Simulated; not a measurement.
# The cost of calculations on C2H9Si2

C2H9Si2 (SMILES C[SiH+]C[SiH3]) has 13 atoms, and is taken here with a charge of +1 and with spin multiplicity 1. A run at the CCSD(T)/def2-SVP level (109 basis functions) took 7.8 s, on 2 threads of an AMD EPYC 7R43 (Zen 3).

Neighbour distances: Si–C 1.80 to 1.96 Å, Si–H 1.48 to 1.49 Å, C–H 1.10 to 1.11 Å. Single points, computed with an electronic-structure code. Each one ran with 2 threads of an AMD EPYC 7R43 (Zen 3).

| Method | Basis | Energy (hartree) | Correlation energy (hartree) | Wall time | Notes |
| --- | --- | --- | --- | --- | --- |
| MP2 | def2-TZVPP (272 functions) | −659.22213 | −0.57972 | 6.9 s | 12 frozen orbitals |
| CCSD(T) | def2-SVP (109 functions) | −658.89825 | −0.55157 | 7.8 s | 12 frozen orbitals |

No cost ratio is given, since the runs differ in settings.

Another geometry was used too. Neighbour distances: Si–C 1.85 to 1.98 Å, Si–H 1.46 Å, C–H 1.09 Å. Single point, run with an electronic-structure code. Settings: def2-SVP (109 functions); no search from other starts. r²SCAN-D4 took 1.6 s on 2 threads of an AMD EPYC 7R43 (Zen 3). Result: energy −659.97732 hartree.

The CCSD(T)/def2-SVP run was launched with `dft run input.yaml --threads 2 --pin off --max-ram 4350MiB --events-out events.jsonl --progress --plain --runs-dir runs`.

Each time is the wall time of a single run on a shared host, where other jobs can slow it. The times of the program are those of a development build of December 2026. Unless noted, its times include a search for a lower state from other starts. The results hold for the settings shown, and need not be converged.
